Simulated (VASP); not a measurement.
# How long does r²SCAN take for NaCaVO4?

The system is a crystal of composition NaCaVO4. A run at the r²SCAN level (14 atoms, 5×5×3 k mesh) took 16 min in VASP, with 1 MPI rank on an Intel Xeon Platinum 8488C (Sapphire Rapids).

Cell: 14 atoms, space group Cmcm, edges of 5.648, 5.648 and 7.111 Å, angles of 90°, 90° and 114.5°, 14.75 Å³ per atom. Single points with forces, stress and field gradients, run with VASP 6.6.1. Settings: no spin polarisation. Each run used 1 MPI rank on an Intel Xeon Platinum 8488C (Sapphire Rapids).
- PBE (plane waves to 520 eV with PAW (Ca_sv, Na_pv, O, V_sv); 5×5×3 shifted mesh): 5.0 min; gap 3.55 eV, pressure −2.3 GPa, largest force 0.634 eV/Å
- r²SCAN (plane waves to 580 eV with PAW (Ca_sv, Na_pv, O, V_sv); 5×5×3 mesh): 16 min; gap 3.90 eV, pressure −5.4 GPa, largest force 0.985 eV/Å

No ratio is drawn from the two times, since the runs differ in settings. The forces show that the atoms are well away from equilibrium. The time of r²SCAN includes a first step with PBE, which took 4.3 min.

Each step of the r²SCAN run was launched with `mpirun -np 1 vasp_std > vasp.out`.

Times are wall-clock times, each measured once on a shared host, where other jobs can slow it. Gaps are read on the k mesh, which can miss the band edges. The results hold for the settings shown, and need not be converged.
